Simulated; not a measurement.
# Ag2S at 5 levels of theory: results, times and hardware

The system is a crystal of composition Ag2S. A run at the HSE06 level (12 atoms, 4×4×2 k mesh) finished in 2.3 min, on one NVIDIA H100 GPU and 2 threads of an AMD EPYC 7R13 (Zen 3).

Cell: 12 atoms, space group P2_1/c, edges of 4.231, 6.930 and 8.290 Å, angles of 90°, 110.7° and 90°, 18.95 Å³ per atom. Single points with forces and stress, computed with an electronic-structure code. Settings: no spin polarisation.
- PBE (all-electron LAPW; 7×4×4 mesh; also populations): 37 s on 8 threads of an Intel Xeon Platinum 8488C (Sapphire Rapids); gap 0.64 eV, pressure 2.0 GPa, largest force 0.135 eV/Å
- r²SCAN (plane waves to 500 eV with PAW; 6×4×4 mesh; also bands on a path): 11 s on one NVIDIA H100 GPU and 2 threads of an AMD EPYC 7R13 (Zen 3); gap 0.86 eV, pressure 0.5 GPa, largest force 0.121 eV/Å
- HSE06 (plane waves to 420 eV with PAW; 4×4×2 mesh; also bands on a path): 2.3 min on one NVIDIA H100 GPU and 2 threads of an AMD EPYC 7R13 (Zen 3); gap 1.29 eV, pressure 1.6 GPa, largest force 0.156 eV/Å
- PBE0 (plane waves to 420 eV with PAW; 4×4×2 mesh; also bands on a path and fields on a grid): 1.8 min on one NVIDIA H100 GPU and 2 threads of an AMD EPYC 7R13 (Zen 3); gap 1.94 eV, pressure 1.5 GPa, largest force 0.156 eV/Å

No ratio to PBE is drawn for r²SCAN, HSE06 or PBE0, since the runs differ in hardware and settings.

Starting cell: 6 atoms, space group Cmcm, edges of 4.363, 7.951 and 4.363 Å, angles of 90°, 116.3° and 90°, 22.61 Å³ per atom. Relaxations of cell and atoms, computed with an electronic-structure code. Settings: a 6×4×6 k mesh; no spin polarisation. Each one ran with 4 threads of an Arm Neoverse V2.
- LDA (plane waves to 420 eV with PAW; also fields on a grid): 63 s; relaxed volume 18.29 Å³/atom, gap 0.64 eV
- r²SCAN (plane waves to 500 eV with PAW): 1.8 min; relaxed volume 20.43 Å³/atom, gap 1.57 eV

No ratio is drawn from the two times, since the runs differ in settings.

The r²SCAN (relaxation) run was launched with `dft run input.yaml --threads 4 --pin off --max-ram 5529MiB --backend cpu --events-out ev --progress --plain --runs-dir out`.

Each time is the wall time of a single run on a host shared with other jobs, which makes it rough. Other jobs may have used the GPU too. The times of the program are those of a development build of December 2026. Gaps are read on the k mesh, which can miss the band edges. The results hold for the settings shown, and need not be converged.
